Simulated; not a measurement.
# C6H3FO3 at 3 levels of theory: results, times and hardware

C6H3FO3 (SMILES O=C1C=C(O)C(=O)C(F)=C1) has 13 atoms, and is taken here as neutral and with spin multiplicity 1. A run at the CCSD(T)/def2-SVP level (155 basis functions) needed 3.5 min, on 2 threads of an Intel Xeon at 2.5 GHz (Skylake/Cascade Lake).

Neighbour distances include: C–F 1.32 Å, C–O 1.22 to 1.33 Å, C–C 1.35 to 1.50 Å, O–H 0.98 Å. Single points, computed with an electronic-structure code. Each one ran with 2 threads of an Intel Xeon at 2.5 GHz (Skylake/Cascade Lake).

| Method | Basis | Energy (hartree) | Correlation energy (hartree) | Wall time | Notes |
| --- | --- | --- | --- | --- | --- |
| MP2 | def2-TZVPP (352 functions) | −555.01435 | −1.84944 | 49 s | 10 frozen orbitals |
| CCSD(T) | def2-SVP (155 functions) | −554.07548 | −1.57022 | 3.5 min | 10 frozen orbitals |

No cost ratio is given, since the runs differ in settings.

Another geometry was used too. Neighbour distances include: C–F 1.34 Å, C–O 1.21 to 1.33 Å, C–C 1.34 to 1.49 Å, O–H 0.98 Å. Single point, computed with an electronic-structure code. Settings: def2-SVP (155 functions); no search from other starts. r²SCAN-D4 took 9.1 s on 2 threads of an Intel Xeon at 2.5 GHz (Skylake/Cascade Lake). Result: energy −555.23035 hartree, HOMO–LUMO gap 2.07 eV.

The CCSD(T)/def2-SVP run was launched with `dft run input.yaml --threads 2 --pin off --max-ram 5220MiB --events-out events.jsonl --progress --plain --runs-dir runs`.

Times are wall-clock times, each measured once on a shared host, where other jobs can slow it. The times of the program are those of a development build of December 2026. Unless noted, its times include a search for a lower state from other starts. Results belong to these settings; their convergence is not shown here.
